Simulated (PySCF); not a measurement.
# What PBE0 and B3LYP cost for C7H15OPSi

C7H15OPSi (SMILES CCP1CCC(OC)=C1[SiH3]) has 25 atoms, and is taken here as neutral and with spin multiplicity 1. An NMR calculation at the B3LYP/pcSseg-1 level (259 basis functions) finished in 65 s in PySCF, on 1 thread of an Arm Neoverse V1. Every run below took under five minutes.

Neighbour distances include: C–P 1.83 to 1.88 Å, Si–C 1.86 Å, C–O 1.34 to 1.40 Å, C–C 1.35 to 1.53 Å. NMR calculations, computed with PySCF 2.14.0 (with in-house routines). Settings: pcSseg-1 (259 functions); density fitting. Each run used 1 thread of an Arm Neoverse V1.
- B3LYP: 65 s; mean C shielding 117.2 ppm, mean H shielding 28.91 ppm, HOMO–LUMO gap 5.38 eV
- PBE0 (continuum solvent, cyclohexane): 67 s; mean C shielding 123.6 ppm, mean H shielding 28.74 ppm, HOMO–LUMO gap 5.80 eV

No cost ratio is given, since the runs differ in settings.

Times are wall-clock times, each measured once on a host shared with other jobs, which makes it rough. Results belong to these settings; their convergence is not shown here.
